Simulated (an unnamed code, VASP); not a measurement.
# What HSE06 cost for Ca12O11

The system is a supercell of composition Ca12O11 with a charge of +2 per cell. A run at the HSE06 level (23 atoms, 1×1×1 shifted k mesh) finished in 7.1 s in the unnamed code, on one NVIDIA H100 GPU and 4 threads of an AMD EPYC 7R13 (Zen 3).

Cell: 23 atoms, edges of 6.742, 6.742 and 10.114 Å, angles of 60°, 14.13 Å³ per atom. Single points with forces, populations and analysis of states, run with the unnamed code. Settings: a 1×1×1 shifted k mesh; no spin polarisation; symmetry off.
- r²SCAN (plane waves to 500 eV with PAW): 10 s on 4 threads of an AMD EPYC 7R13 (Zen 3); gap 2.44 eV, largest force 0.068 eV/Å
- HSE06 (plane waves to 420 eV with PAW): 7.1 s on one NVIDIA H100 GPU and 4 threads of an AMD EPYC 7R13 (Zen 3); gap 3.54 eV, largest force 0.058 eV/Å

No cost ratio is given, since the runs differ in hardware and settings.

The cell is the same as above. Single points with forces and stress, computed with VASP 6.6.1. Settings: plane waves to 520 eV with PAW (Ca_sv, O); a 1×1×1 shifted k mesh; no spin polarisation; symmetry off.
- PBEsol (also fields on a grid): largest force 0.050 eV/Å
- HSE06 (PRECFOCK = Fast): largest force 0.061 eV/Å

HSE06 includes a first step with PBE.

The HSE06 (unnamed code) run was launched with `dft run in.yaml --threads 4 --pin off --max-ram 61750MiB --runs-dir r --events-out ev --progress --plain --backend cuda --devices 0, --max-vram 37GiB`.

Times are wall-clock times, each measured once on a shared host, where other jobs can slow it. Other jobs may have used the GPU too. The unnamed code was a development build of December 2026, and later builds may differ in speed. Gaps lie between the cell's highest filled and lowest empty level on the k mesh. The 1×1×1 mesh is coarse, and a denser one would cost more. Results belong to these settings; their convergence is not shown here.
